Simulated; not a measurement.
# How long does r²SCAN take for OsIrAl2?

The system is a crystal of composition OsIrAl2. A relaxation of cell and atoms at the r²SCAN level (4 atoms, 14×14×14 k mesh) finished in 89 s, on 1 thread of an Arm Neoverse V1. Every run below took under five minutes.

Starting cell: 4 atoms, space group Fm-3m, edges of 4.265 Å, angles of 60°, 13.71 Å³ per atom. Relaxations of cell and atoms, run with an electronic-structure code. Settings: a 14×14×14 k mesh; no spin polarisation.

| Method | Basis | Relaxed volume (Å³/atom) | Gap (eV) | Wall time | Hardware |
| --- | --- | --- | --- | --- | --- |
| PBE | PAW, 420 eV | 13.69 | none | 18 s | 1 thread, Intel Xeon Platinum 8488C (Sapphire Rapids) |
| r²SCAN | PAW, 500 eV | 13.40 | none | 89 s | 1 thread, Arm Neoverse V1 |

No cost ratio is given, since the runs differ in hardware and settings.

The r²SCAN run was launched with `dft run input.yaml --threads 1 --pin off --max-ram 2560MiB --backend cpu --events-out ev --progress --plain --runs-dir out`.

Times are wall-clock times, each measured once on a shared host, where other jobs can slow it. The times of the program are those of a development build of December 2026. Results belong to these settings; their convergence is not shown here.
